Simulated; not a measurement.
# How long does PBE0 take for CH5AlF?

CH5AlF has 8 atoms, and is taken here as neutral and with spin multiplicity 2. A geometry optimisation at the PBE0-D4/def2-SVP level (71 basis functions) needed 40 s, on 2 threads of an AMD EPYC 9R14 (Zen 4). Every run below took under five minutes.

Neighbour distances at the start: Al–F 1.68 Å, Al–H 1.58 Å, C–H 1.09 Å. No bond of normal length joins AlH2F and CH3, which come within 2.54 Å. Geometry optimisation, run with an electronic-structure code. Settings: def2-SVP (71 functions); unrestricted. PBE0-D4 took 40 s on 2 threads of an AMD EPYC 9R14 (Zen 4). Result: energy −382.92420 hartree, dipole 2.81 D.

Neighbour distances at the start: Al–F 1.68 Å, Al–H 1.58 Å, C–H 1.09 Å. No bond of normal length joins AlH2F and CH3, which come within 2.54 Å. Geometry optimisation, run with an electronic-structure code. Settings: def2-SVP (71 functions); unrestricted. r²SCAN-D4 took 2.9 min on 2 threads of an Arm Neoverse N1. Result: energy −383.09388 hartree, dipole 2.77 D.

The PBE0-D4 run was launched with `dft run input.yaml --threads 2 --pin off --max-ram 3072MiB --backend cpu --events-out ev --progress --plain --runs-dir out`.

Times are wall-clock times, each measured once on a shared host, where other jobs can slow it. The program was a development build of December 2026, and later builds may differ in speed. Unless noted, its times include a search for a lower state from other starts. Results belong to these settings; their convergence is not shown here.
